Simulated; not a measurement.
# C18H18LaN3O6 at 4 levels of theory: results, times and hardware

C18H18LaN3O6 has 46 atoms, and is taken here with a charge of +1 and with spin multiplicity 2. A run at the PBE0-D4/def2-TZVP level (985 basis functions) needed 19 s, on one NVIDIA H100 GPU and 2 threads of an AMD EPYC 7R13 (Zen 3).

Neighbour distances include: La–O 2.43 Å, La–C 3.50 Å, C–O 1.27 Å, C–N 1.18 Å. Single points, computed with an electronic-structure code. Settings: no search from other starts; density fitting; core potential. Hardware for each run: one NVIDIA H100 GPU and 2 threads of an AMD EPYC 7R13 (Zen 3).

| Method | Basis | Energy (hartree) | Wall time | Notes |
| --- | --- | --- | --- | --- |
| PBE-D4 | def2-TZVP (985 functions) | −1342.97066 | 14 s | unrestricted; started from an earlier run |
| HSE06-D3(BJ) | def2-SVPD (737 functions) | −1341.50430 | 19 s | restricted open-shell; also forces |
| PBE0-D4 | def2-TZVP (985 functions) | −1342.94860 | 19 s | unrestricted |
| r²SCAN0-D4 | def2-TZVP (985 functions) | −1343.51921 | 21 s | unrestricted; started from an earlier run |

No ratio to PBE-D4/def2-TZVP is drawn for HSE06-D3(BJ)/def2-SVPD, PBE0-D4/def2-TZVP or r²SCAN0-D4/def2-TZVP, because of different settings or a start from an earlier run.

The PBE0-D4/def2-TZVP run was launched with `dft run in.yaml --threads 2 --pin off --events-out ev --progress --plain --max-ram 32768MiB --backend cuda --devices 0, --max-vram 18GiB`.

Times are wall-clock times, each measured once on a shared host, where other jobs can slow it. Other jobs may have used the GPU too. The program was a development build of December 2026, and later builds may differ in speed. The results hold for the settings shown, and need not be converged.
